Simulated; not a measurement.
# The cost of calculations on Zn6O

The system is a crystal of composition Zn6O. A run at the r²SCAN level (7 atoms, 12×12×4 k mesh) finished in 1.8 min, on 1 thread of an Arm Neoverse V2. Every run below took under five minutes.

Cell: 7 atoms, space group P3m1, edges of 2.998, 2.998 and 13.220 Å, angles of 90°, 90° and 120°, 14.70 Å³ per atom. Single points with forces and stress, run with an electronic-structure code. Settings: no spin polarisation. Each run used 1 thread of an Arm Neoverse V2.
- PBE (plane waves to 420 eV with PAW; 12×12×2 mesh): 27 s; no gap, pressure 0.0 GPa, largest force 0.020 eV/Å
- r²SCAN (plane waves to 500 eV with PAW; 12×12×4 mesh): 1.8 min; no gap, pressure −4.4 GPa, largest force 0.277 eV/Å

No cost ratio is given, since the runs differ in settings.

The r²SCAN run was launched with `dft run input.yaml --threads 1 --pin off --max-ram 2560MiB --backend cpu --events-out ev --progress --plain --runs-dir out`.

Times are wall-clock times, each measured once on a shared host, where other jobs can slow it. The program was a development build of December 2026, and later builds may differ in speed. The results hold for the settings shown, and need not be converged.
